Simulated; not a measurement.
# BH2 at 14 levels of theory: results, times and hardware

BH2 has 3 atoms, and is taken here with a charge of +1 and with spin multiplicity 5, which need not be its ground state. A run at the full CI/cc-pVQZ level (115 basis functions) took 1.8 min, on one NVIDIA H100 GPU and 2 threads of an AMD EPYC 7R13 (Zen 3). Every run below took under five minutes.

Neighbour distances: B–H 1.29 Å. Single points, run with an electronic-structure code.

| Method | Basis | Energy (hartree) | Correlation energy (hartree) | Wall time | Hardware | Notes |
| --- | --- | --- | --- | --- | --- | --- |
| PBE | aug-cc-pVTZ (92 functions) | −25.13060 | – | 0.99 s | 1 thread, Arm Neoverse V1 | unrestricted |
| B97M-V | aug-cc-pVTZ (92 functions) | −25.17376 | – | 2.6 s | 1 thread, Arm Neoverse V1 | unrestricted |
| r²SCAN | aug-cc-pVTZ (92 functions) | −25.17294 | – | 1.8 s | 1 thread, Arm Neoverse V1 | unrestricted; also forces |
| HF | aug-cc-pVTZ (92 functions) | −25.07906 | – | 0.24 s | 1 thread, Arm Neoverse V1 | unrestricted |
| B3LYP | aug-cc-pVTZ (92 functions) | −25.16673 | – | 1.1 s | 1 thread, Arm Neoverse V1 | unrestricted |
| CAM-B3LYP | aug-cc-pVTZ (92 functions) | −25.13770 | – | 1.4 s | 1 thread, Arm Neoverse V1 | unrestricted |
| ωB97M-V | aug-cc-pVTZ (92 functions) | −25.13851 | – | 3.8 s | 1 thread, Arm Neoverse V1 | unrestricted; also forces |
| B2PLYP | aug-cc-pVTZ (92 functions) | −25.13512 | – | 1.4 s | 1 thread, Arm Neoverse V1 | 1 frozen orbital; unrestricted |
| RPA@PBE | aug-cc-pVTZ (92 functions) | −25.17479 | −0.10129 | 1.3 s | 1 thread, Arm Neoverse V1 | 1 frozen orbital; unrestricted |
| FIC-NEVPT4(SD)(4,7) | def2-mTZVP (25 functions) | −25.07444 | – | 0.60 s | 1 thread, Arm Neoverse V1 | frozen core; restricted open-shell; density fitting |
| CCSD(T) | aug-cc-pVTZ (92 functions) | −25.10527 | −0.02620 | 16 s | 1 thread, Arm Neoverse V1 | 1 frozen orbital; unrestricted; also forces |
| CCSDT | aug-cc-pVDZ (41 functions) | −25.09317 | −0.02101 | 2.1 s | 1 thread, Arm Neoverse V1 | 1 frozen orbital; restricted open-shell |
| CCSDT(Q) | aug-cc-pVTZ (92 functions) | −25.10536 | −0.02629 | 55 s | 1 thread, Arm Neoverse V1 | 1 frozen orbital; unrestricted |
| full CI | cc-pVQZ (115 functions) | −25.10811 | – | 1.8 min | 1 × NVIDIA H100 + 2 threads, AMD EPYC 7R13 (Zen 3) | 1 frozen orbital; restricted open-shell |

No ratio to PBE/aug-cc-pVTZ is drawn for the higher levels, because of different hardware or settings or searches for a lower state.

The full CI/cc-pVQZ run was launched with `dft run in.yaml --threads 2 --pin off --events-out ev --progress --plain --max-ram 16896MiB --backend cuda --devices 0, --max-vram 18GiB`.

Times are wall-clock times, each measured once on a host shared with other jobs, which makes it rough. Other jobs may have used the GPU too. The times of the program are those of a development build of December 2026. Unless noted, its times include a search for a lower state from other starts. Results belong to these settings; their convergence is not shown here.
